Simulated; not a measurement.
The cost of calculations on BSi48C46

The system is a supercell of composition BSi48C46 with a charge of −2 per cell. A run at the HSE06 level (95 atoms, 1×1×1 shifted k mesh) took 9.5 min, on 8 threads of an Arm Neoverse V1, building on an earlier run.

Cell: 95 atoms, edges of 10.718, 10.718 and 10.129 Å, angles of 90°, 90° and 120°, 10.61 Å³ per atom. Single points with forces, run with an electronic-structure code. Settings: spin-polarised; total moment held. Each one ran with 8 threads of an Arm Neoverse V1.

Method  Basis                         k mesh         Gap (eV)  Largest force (eV/Å)  Net moment (μB)  Wall time  Notes
PBE     PAW (an earlier set), 420 eV  2×2×2 shifted  0.43      0.114                 1.00             2.2 min    started from an earlier run; also populations, field gradients and analysis of states
r²SCAN  PAW (an earlier set), 500 eV  1×1×1 shifted  0.93      0.141                 1.00             60 s
HSE06   PAW (an earlier set), 420 eV  1×1×1 shifted  –         0.187                 –                9.5 min    started from an earlier run; also populations, field gradients and analysis of states

No ratio to PBE is drawn for r²SCAN or HSE06, since the runs differ in settings. At one k point in this cell, the results of HSE06 may be off.

The HSE06 run was launched with:
    dft run input.yaml --threads 8 --pin off --max-ram 19783MiB --backend cpu --events-out ev --progress --plain --runs-dir out

Times are wall-clock times, each measured once on a shared host, where other jobs can slow it. The times of the program are those of a development build of December 2026. With spin, its times can include a search for a lower state. Gaps lie between the cell's highest filled and lowest empty level on the k mesh. The results hold for the settings shown, and need not be converged.
